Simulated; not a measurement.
# Timings for LiSiNHTe: r²SCAN, CCSD(T) and more

LiSiNHTe (SMILES [Te][Si]1=[NH+][Li-]1) has 5 atoms, and is taken here as neutral and with spin multiplicity 2. A run at the CCSD(T)/def2-SVP level (72 basis functions) finished in 18 s, on 1 thread of an Arm Neoverse V1.

Neighbour distances include: Si–Te 2.35 Å, Si–N 1.67 Å, Li–Si 2.72 Å, Li–N 1.79 Å. Single points, computed with an electronic-structure code. Settings: unrestricted; core potential. Each one ran with 1 thread of an Arm Neoverse V1.

| Method | Basis | Energy (hartree) | Correlation energy (hartree) | Dipole (D) | Wall time | Notes |
| --- | --- | --- | --- | --- | --- | --- |
| PBE0 | def2-TZVPD (165 functions) | −620.27718 | – | 8.74 | 16 s | also forces |
| MP2 | def2-TZVPP (156 functions) | −619.29963 | −0.80425 | – | 15 s | 10 frozen orbitals |
| CCSD(T) | def2-SVP (72 functions) | −618.71142 | −0.40458 | – | 18 s | 10 frozen orbitals |

No ratio to PBE0/def2-TZVPD is drawn for MP2/def2-TZVPP or CCSD(T)/def2-SVP, since the runs differ in settings.

Another geometry was used too. Neighbour distances include: Si–Te 2.38 Å, Si–N 1.67 Å, Li–Si 2.53 Å, Li–N 1.83 Å. Single point, run with an electronic-structure code. Settings: def2-SVP (72 functions); unrestricted; no search from other starts; core potential. r²SCAN-D4 took 5.4 s on 1 thread of an Arm Neoverse V1. Result: energy −620.33300 hartree.

The CCSD(T)/def2-SVP run was launched with `dft run input.yaml --threads 1 --pin off --max-ram 2610MiB --events-out events.jsonl --progress --plain --runs-dir runs`.

Times are wall-clock times, each measured once on a shared host, where other jobs can slow it. The program was a development build of December 2026, and later builds may differ in speed. Unless noted, its times include a search for a lower state from other starts. Results belong to these settings; their convergence is not shown here.
